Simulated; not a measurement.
# BSiHOCl2 at 2 levels of theory: results, times and hardware

BSiHOCl2 (SMILES ClB1O[SiH]1Cl) has 6 atoms, and is taken here as neutral and with spin multiplicity 1. A run at the r²SCAN-D4/def2-SVP level (87 basis functions) finished in 1.4 s, on 1 thread of an Intel Xeon 6975P-C (Granite Rapids). Every run below took under ten seconds.

Neighbour distances include: Si–Cl 2.00 Å, B–Cl 1.68 Å, Si–O 1.83 Å, B–Si 1.89 Å. Single points, computed with an electronic-structure code. Each one ran with 1 thread of an Intel Xeon 6975P-C (Granite Rapids).
- r²SCAN-D4 (def2-SVP, 87 functions; no search from other starts): 1.4 s; energy −1310.09146 hartree, HOMO–LUMO gap 4.52 eV
- HF (STO-3G, 38 functions): 0.18 s; energy −1293.65717 hartree

No ratio is drawn from the two times, since the runs differ in settings.

The r²SCAN-D4/def2-SVP run was launched with `dft run input.yaml --threads 1 --pin off --max-ram 2610MiB --events-out events.jsonl --progress --plain --runs-dir runs`.

Each time is the wall time of a single run on a shared host, where other jobs can slow it. The program was a development build of December 2026, and later builds may differ in speed. Unless noted, its times include a search for a lower state from other starts. Results belong to these settings; their convergence is not shown here.
